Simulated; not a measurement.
# VSiP: results and run times by method

The system is a crystal of composition VSiP. A relaxation of cell and atoms at the r²SCAN level (6 atoms, 12×12×6 k mesh) took 2.4 min, on 1 thread of an Arm Neoverse V2. Every run below took under five minutes.

Starting cell: 6 atoms, space group P4/nmm, edges of 3.303, 3.303 and 7.264 Å, angles of 90°, 13.21 Å³ per atom. Relaxation of cell and atoms, run with an electronic-structure code. Settings: plane waves to 500 eV with PAW; a 12×12×6 k mesh; no spin polarisation. r²SCAN took 2.4 min on 1 thread of an Arm Neoverse V2. Result: relaxed volume 13.21 Å³/atom, no gap.

Starting cell: 6 atoms, space group P4/nmm, edges of 3.281, 3.281 and 7.222 Å, angles of 90°, 12.96 Å³ per atom. Relaxation of cell and atoms, computed with an electronic-structure code. Further output: fields on a grid. Settings: plane waves to 420 eV with PAW; a 12×12×6 k mesh; no spin polarisation. PBEsol took 49 s on 1 thread of an Arm Neoverse V2. Result: relaxed volume 12.96 Å³/atom, no gap.

The r²SCAN run was launched with `dft run input.yaml --threads 1 --pin off --max-ram 2560MiB --backend cpu --events-out ev --progress --plain --runs-dir out`.

Times are wall-clock times, each measured once on a host shared with other jobs, which makes it rough. The times of the program are those of a development build of December 2026. The results hold for the settings shown, and need not be converged.
